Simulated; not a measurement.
# Timings for C17H9F6N3: PBE and PBE0

C17H9F6N3 (SMILES FC(F)(F)c1ccc(-c2ccc(-c3ccc(C(F)(F)F)nc3)nc2)nc1) has 35 atoms, and is taken here as neutral and with spin multiplicity 3, which need not be its ground state. A run at the PBE0-D4/def2-TZVP level (860 basis functions) finished in 16 s, on one NVIDIA H100 GPU and 2 threads of an AMD EPYC 7R13 (Zen 3). Every run below took under a minute.

Neighbour distances: C–F 1.35 to 1.36 Å, C–N 1.33 to 1.35 Å, C–C 1.40 to 1.52 Å, C–H 1.10 Å. Single points, run with an electronic-structure code. Settings: def2-TZVP (860 functions); unrestricted; no search from other starts; density fitting. Each one ran with one NVIDIA H100 GPU and 2 threads of an AMD EPYC 7R13 (Zen 3).

| Method | Energy (hartree) | Wall time | Notes |
| --- | --- | --- | --- |
| PBE-D4 | −1415.53231 | 21 s | started from an earlier run |
| PBE0-D4 | −1415.54662 | 16 s |  |

No cost ratio is given, since the runs differ in settings.

The PBE0-D4 run was launched with `dft run in.yaml --threads 2 --pin off --events-out ev --progress --plain --max-ram 32768MiB --backend cuda --devices 0, --max-vram 18GiB`.

Times are wall-clock times, each measured once on a host shared with other jobs, which makes it rough. Other jobs may have used the GPU too. The times of the program are those of a development build of December 2026. The results hold for the settings shown, and need not be converged.
